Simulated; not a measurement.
# What r²SCAN and PBE0 cost for GaSi2H4

GaSi2H4 (SMILES [SiH2-][Ga+][SiH2-]) has 7 atoms, and is taken here with a charge of −1 and with spin multiplicity 3, which need not be its ground state. A run at the PBE0/def2-TZVPD level (176 basis functions) took 32 s, on 2 threads of an Intel Xeon Platinum 8259CL (Cascade Lake). Every run below took under a minute.

Neighbour distances: Ga–Si 2.36 Å, Si–H 1.53 to 1.54 Å. Single point, computed with an electronic-structure code. Settings: def2-TZVPD (176 functions); unrestricted. PBE0 took 32 s on 2 threads of an Intel Xeon Platinum 8259CL (Cascade Lake). Result: energy −2505.69223 hartree.

Another geometry was used too. Neighbour distances: Ga–Si 2.36 to 2.37 Å, Si–H 1.51 to 1.57 Å. Single point, run with an electronic-structure code. Settings: def2-SVPD (118 functions); unrestricted; no search from other starts. r²SCAN-D4 took 4.8 s on 2 threads of an Intel Xeon Platinum 8259CL (Cascade Lake). Result: energy −2505.70459 hartree.

The highest filled level lies above zero in at least one run, where the extra charge is then held only by the finite basis.

The PBE0/def2-TZVPD run was launched with `dft run input.yaml --threads 2 --pin off --max-ram 4350MiB --events-out events.jsonl --progress --plain --runs-dir runs`.

Each time is the wall time of a single run on a shared host, where other jobs can slow it. The times of the program are those of a development build of December 2026. Unless noted, its times include a search for a lower state from other starts. Results belong to these settings; their convergence is not shown here.
